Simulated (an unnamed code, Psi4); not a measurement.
# How long does CCSD(T) take for VF5?

VF5 (SMILES [F][V]([F])([F])([F])[F]) has 6 atoms, and is taken here as neutral and with spin multiplicity 3, which need not be its ground state. A run at the CCSD(T)/def2-SVP level (101 basis functions) needed 91 s in the unnamed code, on 2 threads of an Intel Xeon Platinum 8488C (Sapphire Rapids).

Neighbour distances: V–F 1.70 to 1.73 Å. Single points, run with Psi4 1.11. Settings: 6-31G* (104 functions); unrestricted.

| Method | Energy (hartree) | Correlation energy (hartree) | Dipole (D) | Notes |
| --- | --- | --- | --- | --- |
| PBE | −1442.53654 | – | 0.33 | also forces |
| M06-L | −1443.13429 | – | 0.49 |  |
| B3LYP | −1443.19726 | – | 0.51 | also forces |
| HSE06 | −1442.56557 | – | 0.51 |  |
| ωB97M-V | −1442.96977 | – | 0.57 |  |
| DSD-PBEP86 | −1441.83823 | – | – | 10 frozen orbitals; density fitting for correlation |
| MP2 | −1441.12838 | −1.17234 | – | 10 frozen orbitals |
| MP3 | −1441.09014 | −1.13410 | – | 10 frozen orbitals |

Another geometry was used too. Neighbour distances: V–F 1.70 to 2.09 Å. Single points, run with the unnamed code. Settings: unrestricted. Each run used 2 threads of an Intel Xeon Platinum 8488C (Sapphire Rapids).

| Method | Basis | Energy (hartree) | Correlation energy (hartree) | Wall time | Notes |
| --- | --- | --- | --- | --- | --- |
| MP2 | def2-TZVPP (219 functions) | −1442.06682 | −1.69772 | 95 s | 10 frozen orbitals |
| CCSD(T) | def2-SVP (101 functions) | −1440.86767 | −1.29173 | 91 s | 10 frozen orbitals |

No cost ratio is given, since the runs differ in settings.

The CCSD(T)/def2-SVP run was launched with `dft run input.yaml --threads 2 --pin off --max-ram 5220MiB --events-out events.jsonl --progress --plain --runs-dir runs`.

Each time is the wall time of a single run on a host shared with other jobs, which makes it rough. The unnamed code was a development build of December 2026, and later builds may differ in speed. Unless noted, its times include a search for a lower state from other starts. Results belong to these settings; their convergence is not shown here.
